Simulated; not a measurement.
# The cost of calculations on W17CuS35

The system is a supercell of composition W17CuS35 with a charge of +1 per cell. A run at the HSE06 level (53 atoms, 1×1×1 shifted k mesh) needed 83 s, on one NVIDIA H100 GPU and 2 threads of an AMD EPYC 7R13 (Zen 3), building on an earlier run. Every run below took under five minutes.

Cell: 53 atoms, edges of 9.381, 9.381 and 12.165 Å, angles of 90°, 90° and 120°, 17.49 Å³ per atom. Single points with forces, run with an electronic-structure code. Settings: a 1×1×1 shifted k mesh; spin-polarised; total moment held. Each run used one NVIDIA H100 GPU and 2 threads of an AMD EPYC 7R13 (Zen 3).
- PBE (plane waves to 550 eV with PAW (an earlier set)): 4.9 s; gap 0.21 eV, largest force 0.014 eV/Å, net moment 2.00 μB
- r²SCAN (plane waves to 500 eV with PAW (an earlier set)): 14 s; gap 0.38 eV, largest force 0.334 eV/Å, net moment 2.00 μB
- HSE06 (plane waves to 420 eV with PAW (an earlier set); started from an earlier run; also populations, field gradients and analysis of states): 83 s; largest force 0.579 eV/Å

No ratio to PBE is drawn for r²SCAN or HSE06, since the runs differ in settings. At one k point in this cell, the results of HSE06 may be off.

Each time is the wall time of a single run on a shared host, where other jobs can slow it. Other jobs may have used the GPU too. The program was a development build of December 2026, and later builds may differ in speed. With spin, its times can include a search for a lower state. Gaps lie between the cell's highest filled and lowest empty level on the k mesh. The 1×1×1 mesh is coarse, and a denser one would cost more. The results hold for the settings shown, and need not be converged.
